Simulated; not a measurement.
# CH3GeMg: results and run times by method

CH3GeMg has 6 atoms, and is taken here as neutral and with spin multiplicity 2. A run at the r²SCAN-D4/def2-SVP level (79 basis functions) needed 6.3 s, on 1 thread of an Arm Neoverse V1. Every run below took under ten seconds.

Neighbour distances: Mg–Ge 2.71 Å, Ge–C 1.76 Å, Mg–C 2.13 Å, Mg–H 1.63 Å. No bond of normal length joins CHGeMg, H and H, which come within 0.82 Å. Single points, run with an electronic-structure code. Settings: unrestricted. Hardware for each run: 1 thread of an Arm Neoverse V1.
- r²SCAN-D4 (def2-SVP, 79 functions; no search from other starts): 6.3 s; energy −2316.39185 hartree
- HF (STO-3G, 35 functions): 1.5 s; energy −2287.80448 hartree

No cost ratio is given, since the runs differ in settings. ⟨S²⟩ of the unrestricted determinant reaches 1.65, against 0.75 for a pure spin state.

The r²SCAN-D4/def2-SVP run was launched with `dft run input.yaml --threads 1 --pin off --max-ram 2610MiB --events-out events.jsonl --progress --plain --runs-dir runs`.

Each time is the wall time of a single run on a host shared with other jobs, which makes it rough. The times of the program are those of a development build of December 2026. Unless noted, its times include a search for a lower state from other starts. Results belong to these settings; their convergence is not shown here.
